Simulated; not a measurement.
# How long does full CI take for C2H2Cl?

C2H2Cl has 5 atoms, and is taken here with a charge of +1 and with spin multiplicity 1. A run at the full CI/STO-3G level (21 basis functions) needed 72 s, on 1 thread of an Arm Neoverse V1.

Neighbour distances: C–Cl 1.65 Å, C–C 1.30 Å, C–H 1.08 to 1.09 Å. Single points, computed with an electronic-structure code. Settings: STO-3G (21 functions). Hardware for each run: 1 thread of an Arm Neoverse V1.

| Method | Energy (hartree) | Correlation energy (hartree) | Wall time | Notes |
| --- | --- | --- | --- | --- |
| PBE | −530.91951 | – | 1.2 s |  |
| SVWN5 | −528.97184 | – | 0.74 s |  |
| r²SCAN | −531.16884 | – | 2.5 s |  |
| HF | −530.11883 | – | 0.12 s |  |
| B3LYP | −531.20702 | – | 1.1 s |  |
| PBE0 | −530.99223 | – | 1.1 s |  |
| ωB97M-V | −531.25570 | – | 20 s |  |
| B2PLYP | −530.93447 | – | 1.8 s | 7 frozen orbitals |
| MP2 | −530.25796 | −0.13913 | 0.14 s | 7 frozen orbitals |
| RPA@PBE | −530.36946 | −0.27235 | 1.6 s | 7 frozen orbitals |
| CCSD(T) | −530.29803 | −0.17920 | 0.20 s | 7 frozen orbitals |
| CCSDT | −530.29870 | −0.17987 | 0.46 s | 7 frozen orbitals |
| CCSDT(Q) | −530.29939 | −0.18056 | 0.52 s | 7 frozen orbitals |
| CCSDTQ | −530.29928 | −0.18045 | 11 s | 7 frozen orbitals |
| full CI | −530.29930 | – | 72 s | 7 frozen orbitals |

At the same numerical settings on the same kind of machine, B2PLYP took about 1.5 times as long as PBE, RPA@PBE about 1.4 times and full CI about 61 times. No ratio to PBE is drawn for some of the others, because of different settings or a very short run. CCSDTQ lies 1.25 millihartree below CCSD(T).

The full CI run was launched with `dft run molecule.yaml --threads 1 --pin off --max-ram 2610MiB --events-out events.jsonl --progress --plain --runs-dir runs`.

Each time is the wall time of a single run on a shared host, where other jobs can slow it. The times of the program are those of a development build of December 2026. Unless noted, its times include a search for a lower state from other starts. Results belong to these settings; their convergence is not shown here.
